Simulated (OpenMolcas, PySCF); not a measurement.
# GaGeH5: results and run times by method

GaGeH5 (SMILES [GaH2][GeH3]) has 7 atoms, and is taken here as neutral and with spin multiplicity 1. A run at the CCSD(T)/def2-SVPD level (116 basis functions) finished in 8.3 min in OpenMolcas, on 1 thread of an Arm Neoverse V2.

Neighbour distances: Ga–Ge 2.44 Å, Ge–H 1.54 Å, Ga–H 1.57 Å. Single points, computed with OpenMolcas 26.06. Settings: def2-SVPD (116 functions). Each one ran with 1 thread of an Arm Neoverse V2.

| Method | Energy (hartree) | Correlation energy (hartree) | HOMO–LUMO gap (eV) | Dipole (D) | Wall time | Notes |
| --- | --- | --- | --- | --- | --- | --- |
| BLYP | −4004.43576 | – | 3.56 | 0.26 | 47 s | also forces |
| PBE | −4003.70652 | – | 3.65 | 0.24 | 45 s | also forces |
| TPSS | −4004.31360 | – | 3.94 | 0.26 | 64 s | also forces |
| r²SCAN | −4004.31487 | – | 4.17 | 0.26 | 61 s | also forces |
| HF | −4000.99538 | – | 10.71 | 0.34 | 20 s | also forces |
| B3LYP | −4004.43307 | – | 5.02 | 0.28 | 48 s | also forces |
| BHLYP | −4004.27989 | – | 7.18 | 0.31 | 46 s | also forces |
| PBE0 | −4003.81020 | – | 5.49 | 0.28 | 47 s | also forces |
| B2PLYP | −4003.57460 | – | – | – | 36 s | 18 frozen orbitals |
| MP2 | −4001.46283 | −0.46745 | – | – | 14 s | 18 frozen orbitals |
| CCSD(T) | −4001.49385 | −0.49847 | – | – | 8.3 min | 18 frozen orbitals; Cholesky decomposition |

At the same numerical settings on the same kind of machine, r²SCAN took about 1.4 times as long as PBE, and PBE0 about 1.1 times. No ratio to PBE is drawn for B2PLYP, MP2 or CCSD(T), since the runs differ in settings.

The geometry is the same as above. Single points, run with PySCF 2.14.0. Settings: def2-SVPD (116 functions). Each one ran with 1 thread of an Intel Xeon at 2.7 GHz.

| Method | Energy (hartree) | Correlation energy (hartree) | HOMO–LUMO gap (eV) | Dipole (D) | Notes |
| --- | --- | --- | --- | --- | --- |
| PBE | −4003.70653 | – | 3.65 | 0.24 |  |
| r²SCAN | −4004.31506 | – | 4.17 | 0.26 |  |
| B3LYP | −4004.43307 | – | 5.02 | 0.28 |  |
| B2PLYP | −4003.57460 | – | – | – | 18 frozen orbitals |
| CCSD(T) | −4001.49385 | −0.49847 | – | – | 18 frozen orbitals |

The CCSD(T) (OpenMolcas) run was launched with `pymolcas run.input > run.log`.

Times are wall-clock times, each measured once on a shared host, where other jobs can slow it. Results belong to these settings; their convergence is not shown here.
